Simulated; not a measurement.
# BNSeF: results and run times by method

BNSeF (SMILES FB=[N+]=[Se]) has 4 atoms, and is taken here with a charge of +1 and with spin multiplicity 3, which need not be its ground state. A run at the CCSD(T)/def2-TZVPP level (141 basis functions) finished in 54 s, on 1 thread of an Arm Neoverse V1. Every run below took under a minute.

Neighbour distances: N–Se 1.68 Å, B–F 1.25 Å, B–N 1.29 Å. Single points, run with an electronic-structure code. Settings: unrestricted. Each run used 1 thread of an Arm Neoverse V1.

| Method | Basis | Energy (hartree) | Correlation energy (hartree) | Wall time | Notes |
| --- | --- | --- | --- | --- | --- |
| PBE0 | def2-TZVPD (171 functions) | −2580.31104 | – | 12 s | also forces |
| CCSD(T) | def2-TZVPP (141 functions) | −2579.02816 | −0.77417 | 54 s | 12 frozen orbitals |

No cost ratio is given, since the runs differ in settings.

The CCSD(T)/def2-TZVPP run was launched with `dft run input.yaml --threads 1 --pin off --max-ram 2610MiB --events-out events.jsonl --progress --plain --runs-dir runs`.

Each time is the wall time of a single run on a shared host, where other jobs can slow it. The program was a development build of December 2026, and later builds may differ in speed. Unless noted, its times include a search for a lower state from other starts. The results hold for the settings shown, and need not be converged.
